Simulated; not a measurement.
Timings for C3HAlNa: HF and r²SCAN

C3HAlNa (SMILES [CH]1[C]2[Na]3[Al][C]123) has 6 atoms, and is taken here as neutral and with spin multiplicity 2. A run at the r²SCAN-D4/def2-SVP level (80 basis functions) finished in 3.9 s, on 1 thread of an Intel Xeon 6975P-C (Granite Rapids). Every run below took under ten seconds.

Neighbour distances include: Na–Al 2.81 Å, Al–C 1.91 Å, Na–C 2.31 to 2.66 Å, C–C 1.35 to 1.53 Å. Single points, computed with an electronic-structure code. Settings: unrestricted. Each run used 1 thread of an Intel Xeon 6975P-C (Granite Rapids).

Method     Basis                    Energy (hartree)  Wall time  Notes
r²SCAN-D4  def2-SVP (80 functions)  −519.13645        3.9 s      no search from other starts
HF         STO-3G (34 functions)    −511.38067        0.48 s

No ratio is drawn from the two times, since the runs differ in settings.

The r²SCAN-D4/def2-SVP run was launched with:
    dft run input.yaml --threads 1 --pin off --max-ram 2610MiB --events-out events.jsonl --progress --plain --runs-dir runs

Each time is the wall time of a single run on a shared host, where other jobs can slow it. The times of the program are those of a development build of December 2026. Unless noted, its times include a search for a lower state from other starts. The results hold for the settings shown, and need not be converged.
